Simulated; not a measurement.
# Timings for CH10NSi2: r²SCAN, MP2 and more

CH10NSi2 (SMILES [NH3+][SiH2]C[SiH3]) has 14 atoms, and is taken here with a charge of +1 and with spin multiplicity 1. A run at the MP2/def2-TZVPP level (286 basis functions) finished in 5.4 s, on 2 threads of an Intel Xeon Platinum 8488C (Sapphire Rapids). Every run below took under ten seconds.

Neighbour distances include: Si–N 1.92 Å, Si–C 1.84 to 1.91 Å, Si–H 1.48 to 1.50 Å, N–H 1.03 Å. Single points, run with an electronic-structure code. Hardware for each run: 2 threads of an Intel Xeon Platinum 8488C (Sapphire Rapids).
- MP2 (def2-TZVPP, 286 functions; 12 frozen orbitals): 5.4 s; energy −676.52798 hartree, correlation energy −0.64696 hartree
- CCSD(T) (def2-SVP, 114 functions; 12 frozen orbitals): 5.4 s; energy −676.16835 hartree, correlation energy −0.60568 hartree

No ratio is drawn from the two times, since the runs differ in settings.

Another geometry was used too. Neighbour distances include: Si–N 1.97 Å, Si–C 1.87 to 1.95 Å, Si–H 1.46 Å, N–H 1.02 Å. Single point, computed with an electronic-structure code. Settings: def2-SVP (114 functions); no search from other starts. r²SCAN-D4 took 1.3 s on 2 threads of an Intel Xeon Platinum 8488C (Sapphire Rapids). Result: energy −677.27132 hartree.

The MP2/def2-TZVPP run was launched with `dft run input.yaml --threads 2 --pin off --max-ram 4350MiB --events-out events.jsonl --progress --plain --runs-dir runs`.

Times are wall-clock times, each measured once on a host shared with other jobs, which makes it rough. The times of the program are those of a development build of December 2026. Unless noted, its times include a search for a lower state from other starts. Results belong to these settings; their convergence is not shown here.
